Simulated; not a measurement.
# The cost of calculations on C5H8OSi

C5H8OSi (SMILES Cc1ccoc1[SiH3]) has 15 atoms, and is taken here as neutral and with spin multiplicity 1. A run at the CCSD(T)/def2-SVP level (142 basis functions) finished in 15 s, on 2 threads of an Intel Xeon 6975P-C (Granite Rapids). Every run below took under a minute.

Neighbour distances include: Si–C 1.86 Å, C–O 1.35 to 1.38 Å, C–C 1.37 to 1.50 Å, Si–H 1.49 Å. Single points, computed with an electronic-structure code. Each run used 2 threads of an Intel Xeon 6975P-C (Granite Rapids).

| Method | Basis | Energy (hartree) | Correlation energy (hartree) | Wall time | Notes |
| --- | --- | --- | --- | --- | --- |
| MP2 | def2-TZVPP (340 functions) | −559.04038 | −1.16735 | 11 s | 11 frozen orbitals |
| CCSD(T) | def2-SVP (142 functions) | −558.51557 | −1.04586 | 15 s | 11 frozen orbitals |

No cost ratio is given, since the runs differ in settings.

Another geometry was used too. Neighbour distances include: Si–C 1.87 Å, C–O 1.34 to 1.36 Å, C–C 1.36 to 1.49 Å, Si–H 1.46 Å. Single point, computed with an electronic-structure code. Settings: def2-SVP (142 functions); no search from other starts. r²SCAN-D4 took 1.7 s on 2 threads of an Intel Xeon 6975P-C (Granite Rapids). Result: energy −559.56490 hartree, HOMO–LUMO gap 4.75 eV.

The CCSD(T)/def2-SVP run was launched with `dft run input.yaml --threads 2 --pin off --max-ram 5220MiB --events-out events.jsonl --progress --plain --runs-dir runs`.

Each time is the wall time of a single run on a host shared with other jobs, which makes it rough. The times of the program are those of a development build of December 2026. Unless noted, its times include a search for a lower state from other starts. The results hold for the settings shown, and need not be converged.
